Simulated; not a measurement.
# What PBE and CCSD(T) cost for CH5FSiZn

CH5FSiZn (SMILES F[CH]([SiH3])[ZnH]) has 9 atoms, and is taken here as neutral and with spin multiplicity 1. A run at the CCSD(T)/def2-TZVPP level (238 basis functions) took 95 s, on 4 threads of an Arm Neoverse V2.

Neighbour distances include: Zn–C 1.98 Å, Si–C 1.88 Å, C–F 1.42 Å, Zn–H 1.54 Å. Single points, computed with an electronic-structure code. Each one ran with 4 threads of an Arm Neoverse V2.

| Method | Basis | Energy (hartree) | Correlation energy (hartree) | HOMO–LUMO gap (eV) | Dipole (D) | Wall time | Notes |
| --- | --- | --- | --- | --- | --- | --- | --- |
| PBE-D4 | def2-TZVPP (238 functions) | −2209.30317 | – | 4.40 | 1.24 | 1.9 s | also forces |
| r²SCAN-D4 | def2-TZVPP (238 functions) | −2209.76189 | – | 4.95 | 1.31 | 3.9 s | also forces |
| B3LYP-D4 | def2-TZVPP (238 functions) | −2209.95911 | – | 5.95 | 1.39 | 3.7 s | also forces |
| PBE0-D4 | def2-TZVPP (238 functions) | −2209.35407 | – | 6.41 | – | 2.4 s |  |
| ωB97X-V | def2-TZVPP (238 functions) | −2209.60978 | – | 10.49 | – | 6.0 s |  |
| B2PLYP | def2-TZVPP (238 functions) | −2209.37317 | – | – | – | 4.1 s | 16 frozen orbitals |
| MP2 | def2-QZVPP (434 functions) | −2208.17156 | −1.14445 | – | – | 14 s | 16 frozen orbitals |
| CCSD(T) | def2-TZVPP (238 functions) | −2208.05668 | −1.08609 | – | – | 95 s | 16 frozen orbitals |

On like hardware and at like settings, r²SCAN-D4/def2-TZVPP took about 2.0 times as long as PBE-D4/def2-TZVPP, and B3LYP-D4/def2-TZVPP about 1.9 times. No ratio to PBE-D4/def2-TZVPP is drawn for the other higher levels, since the runs differ in settings.

The CCSD(T)/def2-TZVPP run was launched with `dft run in.yaml --threads 4 --pin off --events-out ev --progress --plain --max-ram 10444MiB`.

Times are wall-clock times, each measured once on a host shared with other jobs, which makes it rough. The program was a development build of December 2026, and later builds may differ in speed. Unless noted, its times include a search for a lower state from other starts. The results hold for the settings shown, and need not be converged.
